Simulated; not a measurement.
# Cd33Te31 at 2 levels of theory: results, times and hardware

The system is a supercell of composition Cd33Te31 with a charge of −2 per cell. A run at the HSE06 level (64 atoms, 1×1×1 shifted k mesh) needed 76 s, on one NVIDIA GB200 GPU and 8 threads of an Arm Neoverse V2.

Cell: 64 atoms, edges of 12.979 Å, angles of 90°, 34.16 Å³ per atom. Single point with forces, populations and analysis of states, computed with an electronic-structure code. Settings: plane waves to 420 eV with PAW; a 1×1×1 shifted k mesh; no spin polarisation; symmetry off. HSE06 took 76 s on one NVIDIA GB200 GPU and 8 threads of an Arm Neoverse V2. Result: gap 1.10 eV, largest force 0.122 eV/Å.

Starting cell: 64 atoms, edges of 12.979 Å, angles of 90°, 34.16 Å³ per atom. Its atoms' positions may differ from those above. Relaxation of the atoms, run with an electronic-structure code. Further output: populations. Settings: plane waves to 420 eV with PAW; a 1×1×1 shifted k mesh; no spin polarisation; symmetry off. PBEsol took 16 s on one NVIDIA GB200 GPU and 8 threads of an Arm Neoverse V2. Result: gap 0.63 eV.

The HSE06 run was launched with `dft run in.yaml --threads 8 --pin off --max-ram 118750MiB --runs-dir r --events-out ev --progress --plain --backend cuda --devices 0, --max-vram 170GiB`.

Each time is the wall time of a single run on a shared host, where other jobs can slow it. Other jobs may have used the GPU too. The times of the program are those of a development build of December 2026. Gaps lie between the cell's highest filled and lowest empty level on the k mesh. The results hold for the settings shown, and need not be converged.
